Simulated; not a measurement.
# How long does r²SCAN take for C4H2BrN3?

C4H2BrN3 (SMILES N#Cn1cc(Br)cn1) has 10 atoms, and is taken here as neutral and with spin multiplicity 1. A run at the r²SCAN-D4/def2-SVP level (140 basis functions) needed 3.6 s, on 2 threads of an Arm Neoverse V2. Every run below took under ten seconds.

Neighbour distances include: C–Br 1.88 Å, N–N 1.34 Å, C–N 1.14 to 1.37 Å, C–C 1.37 to 1.42 Å. Single points, computed with an electronic-structure code. Each one ran with 2 threads of an Arm Neoverse V2.
- r²SCAN-D4 (def2-SVP, 140 functions; no search from other starts): 3.6 s; energy −2891.23771 hartree, HOMO–LUMO gap 4.63 eV
- HF (STO-3G, 55 functions): 0.36 s; energy −2856.59288 hartree

No ratio is drawn from the two times, since the runs differ in settings.

The r²SCAN-D4/def2-SVP run was launched with `dft run input.yaml --threads 2 --pin off --max-ram 5220MiB --events-out events.jsonl --progress --plain --runs-dir runs`.

Times are wall-clock times, each measured once on a shared host, where other jobs can slow it. The program was a development build of December 2026, and later builds may differ in speed. Unless noted, its times include a search for a lower state from other starts. Results belong to these settings; their convergence is not shown here.
